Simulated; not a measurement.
# Timings for CHBr2I: ωB97 and B2GP-PLYP

CHBr2I has 5 atoms, and is taken here with a charge of −1 and with spin multiplicity 2. A run at the B2GP-PLYP/def2-SVP level (109 basis functions) took 3.4 s, on 4 threads of an Arm Neoverse V2. Every run below took under a minute.

Neighbour distances: C–I 2.13 Å, C–Br 1.92 Å, C–H 1.08 Å. Single points, computed with an electronic-structure code. Settings: unrestricted. Hardware for each run: 4 threads of an Arm Neoverse V2.
- ωB97 (STO-3G, 69 functions): 14 s; energy −11983.65523 hartree
- B2GP-PLYP (def2-SVP, 109 functions; 23 frozen orbitals; core potential): 3.4 s; energy −5482.54584 hartree

No ratio is drawn from the two times, since the runs differ in settings.

The B2GP-PLYP/def2-SVP run was launched with `dft run in.yaml --threads 4 --pin off --events-out ev --progress --plain --max-ram 10444MiB`.

Times are wall-clock times, each measured once on a host shared with other jobs, which makes it rough. The times of the program are those of a development build of December 2026. Unless noted, its times include a search for a lower state from other starts. Results belong to these settings; their convergence is not shown here.
